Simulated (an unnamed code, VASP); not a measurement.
# MnS: results and run times by method

The system is a crystal of composition MnS. A run at the G₀W₀@PBE level (4 atoms, 3×3×3 k mesh) took 4.1 min in VASP, with 4 MPI ranks on an Intel Xeon Platinum 8488C (Sapphire Rapids).

Starting cell: 2 atoms, space group Fm-3m, edges of 3.683 Å, angles of 60°, 17.67 Å³ per atom. Relaxations of cell and atoms, run with the unnamed code. Settings: spin-polarised.

| Method | Basis | k mesh | Relaxed volume (Å³/atom) | Gap (eV) | Net moment (μB) | Notes |
| --- | --- | --- | --- | --- | --- | --- |
| PBE-D4 | all-electron LAPW | 9×9×9 | 15.23 | none | 4.13 |  |
| RPBE-D3(BJ) | all-electron LAPW | 9×9×9 | 15.79 | none | 4.43 |  |
| r²SCAN+U | PAW, 500 eV | 9×9×9 | 18.67 | 1.56 | 5.00 | U = 4.5 eV on Mn |
| HF | PAW, 420 eV | 5×5×5 | 20.53 | 9.36 | 5.00 | also fields on a grid |
| B3LYP | PAW, 420 eV | 5×5×5 | 18.80 | 1.71 | 5.00 |  |
| HSE06 | PAW, 420 eV | 5×5×5 | 18.04 | 1.32 | 5.00 |  |
| PBE0 | PAW, 420 eV | 5×5×5 | 18.04 | 2.04 | 5.00 |  |

No ratio to PBE-D4 is drawn for the higher levels, since the runs differ in settings.

Another cell: 4 atoms, space group Fm-3m, edges of 6.380 Å, angles of 33.6°, 17.67 Å³ per atom. Single points with populations, run with VASP 6.6.1. Settings: spin-polarised.

| Method | Basis | k mesh | Gap (eV) | Pressure (GPa) | Net moment (μB) | Wall time | Hardware | Notes |
| --- | --- | --- | --- | --- | --- | --- | --- | --- |
| PBE+U | PAW (Mn_pv, S), 540 eV | 6×6×6 | 1.63 | −1.1 | 6.00 | 7.9 min | 4 MPI ranks, AMD EPYC 7R13 (Zen 3) | U = 3.9 eV on Mn; also fields on a grid |
| G₀W₀@HSE06 | PAW (Mn_GW, S_GW), 350 eV | 3×3×3 | 4.13 | – | – | 37 min | 4 MPI ranks, Intel Xeon Platinum 8488C (Sapphire Rapids) | 200 bands; screening to 130 eV; PRECFOCK = Fast |
| G₀W₀@PBE | PAW (Mn_GW, S_GW), 350 eV | 3×3×3 | 2.52 | – | – | 4.1 min | 4 MPI ranks, Intel Xeon Platinum 8488C (Sapphire Rapids) | 200 bands; screening to 130 eV; PRECFOCK = Fast |

No ratio to PBE+U is drawn for G₀W₀@HSE06 or G₀W₀@PBE, since the runs differ in hardware and settings. The 4.13 eV of G₀W₀@HSE06 is a quasiparticle gap; its starting point has 3.33 eV. Of the 4.1 min for G₀W₀@PBE, the GW step itself took 2.5 min.

Cell: 2 atoms, space group Fm-3m, edges of 3.683 Å, angles of 60°, 17.67 Å³ per atom. Single points with populations, computed with VASP 6.6.1. Settings: plane waves to 520 eV with PAW (Mn_pv, S); spin-polarised.

| Method | k mesh | Gap (eV) | Pressure (GPa) | Net moment (μB) | Wall time | Hardware | Notes |
| --- | --- | --- | --- | --- | --- | --- | --- |
| revPBE | 9×9×9 | none | −0.3 | 4.76 | 49 s | 1 MPI rank, Intel Xeon Platinum 8259CL (Cascade Lake) | also fields on a grid |
| r²SCANh | 5×5×5 | 1.07 | 1.4 | 5.00 | 12 min | 1 × NVIDIA H100 + 1 MPI rank, AMD EPYC 7R13 (Zen 3) |  |

No cost ratio is given, since the runs differ in hardware and settings. The time of r²SCANh includes a first step with PBE, which took 10 s.

Each step of the G₀W₀@PBE run was launched with `mpirun -np 4 vasp_std > vasp.out`.

Times are wall-clock times, each measured once on a shared host, where other jobs can slow it. Other jobs may have used the GPU too. The unnamed code was a development build of December 2026. Gaps are read on the k mesh, which can miss the band edges. Some runs may not have reached the lowest state. The results hold for the settings shown, and need not be converged.
